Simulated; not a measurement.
# VHO3 at 6 levels of theory: results, times and hardware

VHO3 has 5 atoms, and is taken here as neutral and with spin multiplicity 1. A run at the CCSD(T)/def2-TZVPP level (171 basis functions) took 2.1 min, on 4 threads of an Arm Neoverse V1, building on an earlier run. Every run below took under five minutes.

Neighbour distances: V–O 1.70 to 1.80 Å, O–O 1.29 Å, O–H 0.96 Å. Single points, run with an electronic-structure code. Settings: no search from other starts; started from an earlier run. Each one ran with 4 threads of an Arm Neoverse V1.

| Method | Basis | Energy (hartree) | Correlation energy (hartree) | HOMO–LUMO gap (eV) | Dipole (D) | Wall time | Notes |
| --- | --- | --- | --- | --- | --- | --- | --- |
| PBE-D4 | def2-TZVP (144 functions) | −1169.82708 | – | – | 4.88 | 6.5 s | also forces |
| r²SCAN-D4 | def2-TZVP (144 functions) | −1170.11949 | – | 0.14 | – | 21 s |  |
| B3LYP-D4 | def2-TZVP (144 functions) | −1170.27259 | – | 2.14 | – | 9.0 s |  |
| PBE0-D4 | def2-TZVP (144 functions) | −1169.79182 | – | 2.72 | – | 9.5 s |  |
| B2PLYP | def2-TZVP (144 functions) | −1169.92964 | – | – | – | 15 s | 8 frozen orbitals |
| CCSD(T) | def2-TZVPP (171 functions) | −1169.22759 | −1.26315 | – | – | 2.1 min | 8 frozen orbitals |

No ratio to PBE-D4/def2-TZVP is drawn for the higher levels, since the runs differ in settings. The T1 diagnostic reaches 0.058, so coupled cluster is less dependable here than usual.

The CCSD(T)/def2-TZVPP run was launched with `dft run in.yaml --threads 4 --pin off --events-out ev --progress --plain --max-ram 3916MiB`.

Times are wall-clock times, each measured once on a host shared with other jobs, which makes it rough. The times of the program are those of a development build of December 2026. Results belong to these settings; their convergence is not shown here.
